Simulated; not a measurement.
# How long does CCSD(T) take for C3H12N2Si?

C3H12N2Si (SMILES CC[Si](C)(N)N) has 18 atoms, and is taken here as neutral and with spin multiplicity 1. A run at the CCSD(T)/def2-SVP level (148 basis functions) took 26 s, on 4 threads of an Arm Neoverse V1.

Neighbour distances include: Si–N 1.74 Å, Si–C 1.89 Å, C–C 1.53 Å, N–H 1.01 to 1.02 Å. Single points, run with an electronic-structure code. Hardware for each run: 4 threads of an Arm Neoverse V1.

| Method | Basis | Energy (hartree) | Correlation energy (hartree) | HOMO–LUMO gap (eV) | Dipole (D) | Wall time | Notes |
| --- | --- | --- | --- | --- | --- | --- | --- |
| PBE0 | def2-SVPD (220 functions) | −519.98768 | – | 7.27 | 0.24 | 5.7 s | also forces |
| MP2 | def2-TZVPP (365 functions) | −519.70984 | −1.09117 | – | – | 8.7 s | 10 frozen orbitals |
| CCSD(T) | def2-SVP (148 functions) | −519.22299 | −0.97877 | – | – | 26 s | 10 frozen orbitals |

No ratio to PBE0/def2-SVPD is drawn for MP2/def2-TZVPP or CCSD(T)/def2-SVP, since the runs differ in settings.

Another geometry was used too. Neighbour distances include: Si–N 1.73 Å, Si–C 1.91 Å, C–C 1.52 Å, N–H 1.01 Å. Single point, run with an electronic-structure code. Settings: def2-SVP (148 functions); no search from other starts. r²SCAN-D4 took 2.0 s on 4 threads of an Arm Neoverse V1. Result: energy −520.19187 hartree.

The CCSD(T)/def2-SVP run was launched with `dft run input.yaml --threads 4 --pin off --max-ram 7830MiB --events-out events.jsonl --progress --plain --runs-dir runs`.

Each time is the wall time of a single run on a shared host, where other jobs can slow it. The program was a development build of December 2026, and later builds may differ in speed. Unless noted, its times include a search for a lower state from other starts. Results belong to these settings; their convergence is not shown here.
